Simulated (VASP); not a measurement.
Timings for Ca2Sn2N: PBE and r²SCAN

The system is a crystal of composition Ca2Sn2N. A run at the r²SCAN level (5 atoms, 10×10×10 k mesh) needed 36 min in VASP, with 1 MPI rank on an AMD EPYC (Zen 5).

Cell: 5 atoms, space group I4/mmm, edges of 5.663 Å, angles of 127.2°, 127.2° and 77.9°, 22.34 Å³ per atom. Single points with forces and stress, run with VASP 6.6.1. Settings: a 10×10×10 k mesh; no spin polarisation. Hardware for each run: 1 MPI rank on an AMD EPYC (Zen 5).

Method  Basis                         Gap (eV)  Pressure (GPa)  Largest force (eV/Å)  Wall time
PBE     PAW (Ca_sv, N, Sn_d), 600 eV  none      0.1             0.011                 9.6 min
r²SCAN  PAW (Ca_sv, N, Sn_d), 660 eV  none      −1.1            0.147                 36 min

No ratio is drawn from the two times, since the runs differ in settings. The time of r²SCAN includes a first step with PBE, which took 8.6 min.

Each step of the r²SCAN run was launched with:
    mpirun -np 1 vasp_std > vasp.out

Times are wall-clock times, each measured once on a shared host, where other jobs can slow it. Results belong to these settings; their convergence is not shown here.
